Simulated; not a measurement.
What ωB97X and PBE-QIDH cost for C3H2O

C3H2O (SMILES C=C=C=O) has 6 atoms, and is taken here as neutral and with spin multiplicity 3, which need not be its ground state. A run at the PBE-QIDH/def2-TZVPP level (152 basis functions) needed 4.7 s, on 2 threads of an AMD EPYC 7R32. Every run below took under ten seconds.

Neighbour distances: C–O 1.16 Å, C–C 1.29 to 1.32 Å, C–H 1.09 Å. Single points, run with an electronic-structure code. Settings: unrestricted. Hardware for each run: 2 threads of an AMD EPYC 7R32.

Method    Basis                       Energy (hartree)  Wall time  Notes
ωB97X     6-31G (40 functions)        −190.46683        9.5 s
PBE-QIDH  def2-TZVPP (152 functions)  −190.40457        4.7 s      4 frozen orbitals

No ratio is drawn from the two times, since the runs differ in settings.

The PBE-QIDH/def2-TZVPP run was launched with:
    dft run in.yaml --threads 2 --pin off --events-out ev --progress --plain --max-ram 4352MiB

Each time is the wall time of a single run on a host shared with other jobs, which makes it rough. The times of the program are those of a development build of December 2026. Unless noted, its times include a search for a lower state from other starts. Results belong to these settings; their convergence is not shown here.
